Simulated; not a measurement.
# Timings for C3H10BN: BLYP, CCSD(T) and more

C3H10BN (SMILES CBCNC) has 15 atoms, and is taken here as neutral and with spin multiplicity 1. A run at the CCSD(T)/def2-TZVPP level (295 basis functions) needed 14 min, on 4 threads of an Arm Neoverse V1.

Neighbour distances include: C–N 1.45 Å, B–C 1.55 to 1.56 Å, N–H 1.01 Å, C–H 1.09 to 1.11 Å. Single points, computed with an electronic-structure code. Each one ran with 4 threads of an Arm Neoverse V1.

| Method | Basis | Energy (hartree) | Correlation energy (hartree) | HOMO–LUMO gap (eV) | Dipole (D) | Wall time | Notes |
| --- | --- | --- | --- | --- | --- | --- | --- |
| BLYP-D4 | def2-TZVPP (295 functions) | −199.90340 | – | 3.39 | – | 2.5 s |  |
| revPBE-D4 | def2-TZVPP (295 functions) | −199.96091 | – | 3.41 | – | 2.4 s |  |
| B97M-V | def2-TZVPP (295 functions) | −199.99967 | – | 4.15 | – | 11 s |  |
| r²SCAN-D4 | def2-TZVPP (295 functions) | −199.86792 | – | 4.00 | 0.89 | 6.0 s | also forces |
| HSE06-D4 | def2-TZVPP (295 functions) | −199.73701 | – | 4.98 | – | 3.5 s |  |
| PBE0-D4 | def2-TZVPP (295 functions) | −199.75043 | – | 5.77 | – | 3.2 s |  |
| r²SCAN0-D4 | def2-TZVPP (295 functions) | −199.85316 | – | 6.19 | – | 5.5 s |  |
| PBE-QIDH | def2-TZVPP (295 functions) | −199.71501 | – | – | – | 7.0 s | 5 frozen orbitals |
| MP2 | def2-QZVPP (585 functions) | −199.52375 | −0.89947 | – | – | 34 s | 5 frozen orbitals |
| RPA@PBE | def2-TZVPP (295 functions) | −200.00347 | −1.43646 | – | – | 7.5 s | 5 frozen orbitals |
| CCSD(T) | def2-TZVPP (295 functions) | −199.54952 | −0.93498 | – | – | 14 min | 5 frozen orbitals |

With matching settings and hardware, PBE-QIDH/def2-TZVPP took about 2.8 times as long as BLYP-D4/def2-TZVPP, RPA@PBE/def2-TZVPP about 3.1 times and CCSD(T)/def2-TZVPP about 330 times. No ratio to BLYP-D4/def2-TZVPP is drawn for r²SCAN-D4/def2-TZVPP or MP2/def2-QZVPP, since the runs differ in settings.

The CCSD(T)/def2-TZVPP run was launched with `dft run in.yaml --threads 4 --pin off --events-out ev --progress --plain --max-ram 10444MiB`.

Each time is the wall time of a single run on a shared host, where other jobs can slow it. The program was a development build of December 2026, and later builds may differ in speed. Unless noted, its times include a search for a lower state from other starts. Results belong to these settings; their convergence is not shown here.
